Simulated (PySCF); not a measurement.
# The cost of calculations on C9H13FO

C9H13FO (SMILES CC(=O)C1CCC12CCC2F) has 24 atoms, and is taken here as neutral and with spin multiplicity 1. An NMR calculation at the B97-2/pcSseg-1 level (252 basis functions) took 57 s in PySCF, on 1 thread of an AMD EPYC 7B13 (Zen 3).

Neighbour distances: C–F 1.37 Å, C–O 1.20 Å, C–C 1.51 to 1.55 Å, C–H 1.09 to 1.10 Å. NMR calculation with field gradients, computed with PySCF 2.14.0 (with in-house routines). Settings: pcSseg-1 (252 functions); density fitting; continuum solvent, acetonitrile. B97-2 took 57 s on 1 thread of an AMD EPYC 7B13 (Zen 3). Result: mean C shielding 126.6 ppm, mean H shielding 29.38 ppm, HOMO–LUMO gap 6.46 eV.

Neighbour distances: C–F 1.37 Å, C–O 1.20 Å, C–C 1.51 to 1.55 Å, C–H 1.09 to 1.10 Å. NMR calculation, computed with PySCF 2.14.0 (with in-house routines). Settings: pcSseg-1 (252 functions); density fitting; continuum solvent, dichloromethane. BP86 took 40 s on 1 thread of an AMD EPYC 7B13 (Zen 3). Result: mean C shielding 119.7 ppm, mean H shielding 29.11 ppm, HOMO–LUMO gap 4.08 eV.

Each time is the wall time of a single run on a shared host, where other jobs can slow it. Results belong to these settings; their convergence is not shown here.
